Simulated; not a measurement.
# Timings for B2Sb3: PBE, CCSD(T) and more

B2Sb3 has 5 atoms, and is taken here as neutral and with spin multiplicity 2. A run at the CCSD(T)/def2-SVPD level (136 basis functions) took 61 s, on 4 threads of an Arm Neoverse V2, building on an earlier run.

Neighbour distances: Sb–Sb 2.89 Å, B–Sb 2.22 to 2.43 Å. Single points, computed with an electronic-structure code. Settings: unrestricted; no search from other starts; core potential. Each one ran with 4 threads of an Arm Neoverse V2.

| Method | Basis | Energy (hartree) | Correlation energy (hartree) | Wall time | Notes |
| --- | --- | --- | --- | --- | --- |
| PBE-D4 | def2-TZVPD (242 functions) | −770.36354 | – | 8.5 s | started from an earlier run |
| r²SCAN-D4 | def2-TZVPD (242 functions) | −770.68792 | – | 18 s | started from an earlier run |
| PBE0-D4 | def2-TZVPD (242 functions) | −770.39279 | – | 19 s |  |
| CCSD(T) | def2-SVPD (136 functions) | −767.58254 | −0.57760 | 61 s | 14 frozen orbitals; started from an earlier run |

No ratio to PBE-D4/def2-TZVPD is drawn for r²SCAN-D4/def2-TZVPD, PBE0-D4/def2-TZVPD or CCSD(T)/def2-SVPD, because of different settings or a start from an earlier run. ⟨S²⟩ of the unrestricted determinant reaches 0.98, against 0.75 for a pure spin state.

The CCSD(T)/def2-SVPD run was launched with `dft run in.yaml --threads 4 --pin off --events-out ev --progress --plain --max-ram 4787MiB`.

Each time is the wall time of a single run on a host shared with other jobs, which makes it rough. The program was a development build of December 2026, and later builds may differ in speed. The results hold for the settings shown, and need not be converged.
